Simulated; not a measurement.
# C2HFTe: results and run times by method

C2HFTe (SMILES [CH]C(F)=[Te]) has 5 atoms, and is taken here as neutral and with spin multiplicity 3, which need not be its ground state. A run at the r²SCAN-D4/def2-SVP level (73 basis functions) needed 4.2 s, on 1 thread of an Arm Neoverse V1. Every run below took under ten seconds.

Neighbour distances: C–Te 2.21 Å, C–F 1.33 Å, C–C 1.27 Å, C–H 1.06 Å. Single points, computed with an electronic-structure code. Settings: unrestricted. Hardware for each run: 1 thread of an Arm Neoverse V1.

| Method | Basis | Energy (hartree) | Wall time | Notes |
| --- | --- | --- | --- | --- |
| r²SCAN-D4 | def2-SVP (73 functions) | −444.41518 | 4.2 s | no search from other starts; core potential |
| HF | STO-3G (43 functions) | −6720.44446 | 2.3 s |  |

No ratio is drawn from the two times, since the runs differ in settings. ⟨S²⟩ of the unrestricted determinant reaches 2.35, against 2.00 for a pure spin state.

The r²SCAN-D4/def2-SVP run was launched with `dft run input.yaml --threads 1 --pin off --max-ram 2610MiB --events-out events.jsonl --progress --plain --runs-dir runs`.

Times are wall-clock times, each measured once on a shared host, where other jobs can slow it. The program was a development build of December 2026, and later builds may differ in speed. Unless noted, its times include a search for a lower state from other starts. The results hold for the settings shown, and need not be converged.
